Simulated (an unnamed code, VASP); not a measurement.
# Timings for Si2Sb: r²SCAN

The system is a crystal of composition Si2Sb. A relaxation of cell and atoms at the r²SCAN level (3 atoms, 8×8×4 k mesh) took 94 s in the unnamed code, on 1 thread of an Arm Neoverse V1.

Starting cell: 3 atoms, space group P4/mmm, edges of 2.717, 2.717 and 5.171 Å, angles of 90°, 12.73 Å³ per atom. Relaxation of cell and atoms, computed with the unnamed code. Settings: plane waves to 500 eV with PAW; an 8×8×4 k mesh; no spin polarisation. r²SCAN took 94 s on 1 thread of an Arm Neoverse V1. Result: relaxed volume 22.61 Å³/atom, no gap.

Another cell: 3 atoms, space group P4/mmm, edges of 3.222, 3.222 and 6.113 Å, angles of 90°, 21.15 Å³ per atom. Single point with forces and stress, computed with VASP 6.6.1. Settings: plane waves to 500 eV with PAW (Sb, Si); an 8×8×4 k mesh; no spin polarisation; PBEsol with 1 MPI rank on an Intel Xeon Platinum 8488C (Sapphire Rapids). Result: no gap, pressure 0.1 GPa, largest force 0.009 eV/Å.

The r²SCAN run was launched with `dft run input.yaml --threads 1 --pin off --max-ram 2560MiB --backend cpu --events-out ev --progress --plain --runs-dir out`.

Times are wall-clock times, each measured once on a host shared with other jobs, which makes it rough. The times of the unnamed code are those of a development build of December 2026. Results belong to these settings; their convergence is not shown here.
